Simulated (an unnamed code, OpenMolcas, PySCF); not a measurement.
# Timings for C6H8: CCSD(T) and more

C6H8 (SMILES C1=CCCC=C1) has 14 atoms, and is taken here as neutral and with spin multiplicity 1. A run at the CCSD(T)/def2-TZVPP level (298 basis functions) took 19 min in the unnamed code, on 4 threads of an Arm Neoverse V1.

Neighbour distances: C–C 1.34 to 1.52 Å, C–H 1.08 to 1.10 Å. Single points, run with the unnamed code. Each run used 4 threads of an Arm Neoverse V1.

| Method | Basis | Energy (hartree) | Correlation energy (hartree) | HOMO–LUMO gap (eV) | Dipole (D) | Wall time | Notes |
| --- | --- | --- | --- | --- | --- | --- | --- |
| LDA | def2-TZVPP (298 functions) | −231.31691 | – | 3.46 | – | 1.9 s |  |
| revPBE-D4 | def2-TZVPP (298 functions) | −233.47402 | – | 3.53 | – | 3.0 s |  |
| B97M-V | def2-TZVPP (298 functions) | −233.51484 | – | 3.89 | – | 14 s |  |
| r²SCAN-D4 | def2-TZVPP (298 functions) | −233.36090 | – | 3.80 | 0.52 | 7.5 s | also forces |
| HSE06-D4 | def2-TZVPP (298 functions) | −233.21105 | – | 4.67 | – | 4.6 s |  |
| LC-ωPBE | def2-TZVPP (298 functions) | −233.33978 | – | 10.26 | – | 3.8 s |  |
| PBE0-D4 | def2-TZVPP (298 functions) | −233.22594 | – | 5.45 | – | 4.2 s |  |
| PBE-QIDH | def2-TZVPP (298 functions) | −233.17903 | – | – | – | 11 s | 6 frozen orbitals |
| MP2 | def2-QZVPP (582 functions) | −232.96231 | −1.03525 | – | – | 53 s | 6 frozen orbitals |
| RPA@PBE | def2-TZVPP (298 functions) | −233.45862 | −1.59640 | – | – | 9.5 s | 6 frozen orbitals |
| CCSD(T) | def2-TZVPP (298 functions) | −232.98291 | −1.06604 | – | – | 19 min | 6 frozen orbitals |

With matching settings and hardware, PBE-QIDH/def2-TZVPP took about 5.7 times as long as LDA/def2-TZVPP, RPA@PBE/def2-TZVPP about 5.1 times and CCSD(T)/def2-TZVPP about 620 times. No ratio to LDA/def2-TZVPP is drawn for r²SCAN-D4/def2-TZVPP or MP2/def2-QZVPP, since the runs differ in settings.

Neighbour distances: C–C 1.34 to 1.52 Å, C–H 1.08 to 1.10 Å. Single points, computed with OpenMolcas 26.06. Settings: 6-31G* (100 functions). Each run used 1 thread of an Arm Neoverse V2.

| Method | Energy (hartree) | Correlation energy (hartree) | HOMO–LUMO gap (eV) | Dipole (D) | Notes |
| --- | --- | --- | --- | --- | --- |
| PBE | −233.08830 | – | 3.59 | 0.41 | also forces |
| r²SCAN | −233.26056 | – | 3.88 | 0.42 | also forces |
| HF | −231.82992 | – | 11.65 | 0.34 | also forces |
| B3LYP | −233.41363 | – | 5.19 | 0.37 | also forces |
| B2PLYP | −233.12568 | – | – | – | 6 frozen orbitals |
| MP2 | −232.58442 | −0.75450 | – | – | 6 frozen orbitals |
| CCSD(T) | −232.67108 | −0.84116 | – | – | 6 frozen orbitals; Cholesky decomposition |

Another geometry was used too. Neighbour distances: C–C 1.34 to 1.53 Å, C–H 1.09 to 1.11 Å. NMR calculations, computed with PySCF 2.14.0 (with in-house routines). Settings: pcSseg-1 (142 functions); density fitting. Each run used 1 thread of an Arm Neoverse V1.

| Method | Mean C shielding (ppm) | Mean H shielding (ppm) | HOMO–LUMO gap (eV) |
| --- | --- | --- | --- |
| B97-D | 85.0 | 27.40 | 3.52 |
| PBE0 | 87.0 | 27.22 | 5.42 |

The CCSD(T)/def2-TZVPP run was launched with `dft run in.yaml --threads 4 --pin off --events-out ev --progress --plain --max-ram 10444MiB`.

Times are wall-clock times, each measured once on a shared host, where other jobs can slow it. The times of the unnamed code are those of a development build of December 2026. Unless noted, its times include a search for a lower state from other starts. Results belong to these settings; their convergence is not shown here.
